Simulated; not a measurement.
# Timings for Ga64AlO96: PBE, HSE06 and more

The system is a supercell of composition Ga64AlO96 with a charge of +3 per cell. A run at the HSE06 level (161 atoms, 1×1×1 k mesh) took 31 s, on one NVIDIA H100 GPU and 4 threads of an AMD EPYC 7R13 (Zen 3), building on an earlier run. Every run below took under a minute.

Cell: 161 atoms, edges of 12.456, 12.333 and 11.754 Å, angles of 90°, 103.7° and 90°, 10.90 Å³ per atom. Single points with forces, computed with an electronic-structure code. Settings: a 1×1×1 k mesh; no spin polarisation. Each one ran with one NVIDIA H100 GPU and 4 threads of an AMD EPYC 7R13 (Zen 3).

| Method | Basis | Gap (eV) | Largest force (eV/Å) | Wall time | Notes |
| --- | --- | --- | --- | --- | --- |
| PBE | PAW (an earlier set), 420 eV | 1.87 | 0.015 | 2.5 s | started from an earlier run |
| r²SCAN | PAW (an earlier set), 500 eV | 2.51 | 0.292 | 4.0 s |  |
| HSE06 | PAW (an earlier set), 420 eV | 3.66 | 0.399 | 31 s | started from an earlier run; also populations and analysis of states |

No ratio to PBE is drawn for r²SCAN or HSE06, since the runs differ in settings. The gap is 1.79 eV wider with HSE06 than with PBE.

Times are wall-clock times, each measured once on a host shared with other jobs, which makes it rough. Other jobs may have used the GPU too. The times of the program are those of a development build of December 2026. Gaps lie between the cell's highest filled and lowest empty level on the k mesh. Results belong to these settings; their convergence is not shown here.
